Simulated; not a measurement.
# How long does PBE0 take for C5HF3N2O?

C5HF3N2O (SMILES N#Cc1ocnc1C(F)(F)F) has 12 atoms, and is taken here as neutral and with spin multiplicity 3, which need not be its ground state. A run at the PBE0/def2-SVPD level (240 basis functions) took 22 s, on 2 threads of an Arm Neoverse V2.

Neighbour distances include: C–F 1.35 Å, C–O 1.36 to 1.38 Å, C–N 1.17 to 1.38 Å, C–C 1.39 to 1.51 Å. Single point, computed with an electronic-structure code. Settings: def2-SVPD (240 functions); unrestricted. PBE0 took 22 s on 2 threads of an Arm Neoverse V2. Result: energy −674.05705 hartree.

Another geometry was used too. Neighbour distances include: C–F 1.33 to 1.34 Å, C–O 1.33 to 1.35 Å, C–N 1.14 to 1.36 Å, C–C 1.38 to 1.49 Å. Single point, computed with an electronic-structure code. Settings: def2-SVP (159 functions); unrestricted; no search from other starts. r²SCAN-D4 took 11 s on 2 threads of an Arm Neoverse V2. Result: energy −674.39548 hartree.

The PBE0/def2-SVPD run was launched with `dft run input.yaml --threads 2 --pin off --max-ram 5220MiB --events-out events.jsonl --progress --plain --runs-dir runs`.

Times are wall-clock times, each measured once on a host shared with other jobs, which makes it rough. The program was a development build of December 2026, and later builds may differ in speed. Unless noted, its times include a search for a lower state from other starts. The results hold for the settings shown, and need not be converged.
